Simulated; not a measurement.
# Timings for C4H2Br2Se: r²SCAN, CCSD(T) and more

C4H2Br2Se (SMILES Brc1c[se]cc1Br) has 9 atoms, and is taken here as neutral and with spin multiplicity 1. A run at the CCSD(T)/def2-SVP level (162 basis functions) finished in 3.7 min, on 2 threads of an Intel Xeon at 2.5 GHz (Skylake/Cascade Lake). Every run below took under five minutes.

Neighbour distances: C–Br 1.89 Å, C–Se 1.87 Å, C–C 1.37 to 1.44 Å, C–H 1.09 Å. Single points, computed with an electronic-structure code. Each one ran with 2 threads of an Intel Xeon at 2.5 GHz (Skylake/Cascade Lake).
- MP2 (def2-TZVPP, 296 functions; 31 frozen orbitals): 60 s; energy −7698.78324 hartree, correlation energy −1.46075 hartree
- CCSD(T) (def2-SVP, 162 functions; 31 frozen orbitals): 3.7 min; energy −7697.49838 hartree, correlation energy −1.27758 hartree

No cost ratio is given, since the runs differ in settings.

Another geometry was used too. Neighbour distances: C–Br 1.89 Å, C–Se 1.85 Å, C–C 1.36 to 1.42 Å, C–H 1.07 to 1.08 Å. Single point, computed with an electronic-structure code. Settings: def2-SVP (162 functions); no search from other starts. r²SCAN-D4 took 6.9 s on 2 threads of an Intel Xeon at 2.5 GHz (Skylake/Cascade Lake). Result: energy −7702.33526 hartree, HOMO–LUMO gap 4.33 eV.

The CCSD(T)/def2-SVP run was launched with `dft run input.yaml --threads 2 --pin off --max-ram 5220MiB --events-out events.jsonl --progress --plain --runs-dir runs`.

Times are wall-clock times, each measured once on a shared host, where other jobs can slow it. The program was a development build of December 2026, and later builds may differ in speed. Unless noted, its times include a search for a lower state from other starts. Results belong to these settings; their convergence is not shown here.
